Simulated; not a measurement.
# Sr31O33 at 2 levels of theory: results, times and hardware

The system is a supercell of composition Sr31O33 with a charge of −1 per cell. A run at the HSE06 level (64 atoms, 1×1×1 shifted k mesh) took 51 s, on one NVIDIA GB300 GPU and 8 threads of an Arm Neoverse V2. Every run below took under a minute.

Cell: 64 atoms, edges of 10.245 Å, angles of 90°, 16.80 Å³ per atom. Single point with forces, populations and analysis of states, computed with an electronic-structure code. Settings: plane waves to 420 eV with PAW; a 1×1×1 shifted k mesh; spin-polarised; symmetry off. HSE06 took 51 s on one NVIDIA GB300 GPU and 8 threads of an Arm Neoverse V2. Result: gap 1.72 eV, largest force 0.332 eV/Å, net moment 3.00 μB.

Starting cell: 64 atoms, edges of 10.245 Å, angles of 90°, 16.80 Å³ per atom. Its atoms' positions may differ from those above. Relaxation of the atoms, computed with an electronic-structure code. Further output: populations. Settings: plane waves to 420 eV with PAW; a 1×1×1 shifted k mesh; spin-polarised; symmetry off. PBEsol took 15 s on one NVIDIA GB300 GPU and 8 threads of an Arm Neoverse V2. Result: gap 0.61 eV, net moment 3.00 μB.

The HSE06 run was launched with `dft run in.yaml --threads 8 --pin off --max-ram 118750MiB --runs-dir r --events-out ev --progress --plain --backend cuda --devices 0,`.

Each time is the wall time of a single run on a shared host, where other jobs can slow it. Other jobs may have used the GPU too. The program was a development build of December 2026, and later builds may differ in speed. With spin, its times can include a search for a lower state. Gaps lie between the cell's highest filled and lowest empty level on the k mesh. Results belong to these settings; their convergence is not shown here.
